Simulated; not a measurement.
# Ni2Cu3: results and run times by method

The system is a crystal of composition Ni2Cu3. A run at the r²SCAN level (10 atoms, 18×18×2 k mesh) needed 2.2 min, on 4 threads of an Intel Xeon Platinum 8259CL (Cascade Lake).

Cell: 10 atoms, space group P-3m1, edges of 2.521, 2.521 and 20.850 Å, angles of 90°, 90° and 120°, 11.47 Å³ per atom. Single points with forces and stress, run with an electronic-structure code. Settings: no spin polarisation. Each one ran with 4 threads of an Intel Xeon Platinum 8259CL (Cascade Lake).

| Method | Basis | k mesh | Gap (eV) | Pressure (GPa) | Largest force (eV/Å) | Wall time | Notes |
| --- | --- | --- | --- | --- | --- | --- | --- |
| PBE | PAW, 420 eV | 12×12×1 | none | 0.2 | 0.028 | 4.8 s |  |
| r²SCAN | PAW, 500 eV | 18×18×2 | none | −7.3 | 0.030 | 2.2 min | also bands on a path, DOS, Bader charges and populations |

No ratio is drawn from the two times, since the runs differ in settings.

The r²SCAN run was launched with `dft run input.yaml --threads 4 --pin off --max-ram 8192MiB --backend cpu --events-out ev --progress --plain --runs-dir out`.

Each time is the wall time of a single run on a shared host, where other jobs can slow it. The times of the program are those of a development build of December 2026. Results belong to these settings; their convergence is not shown here.
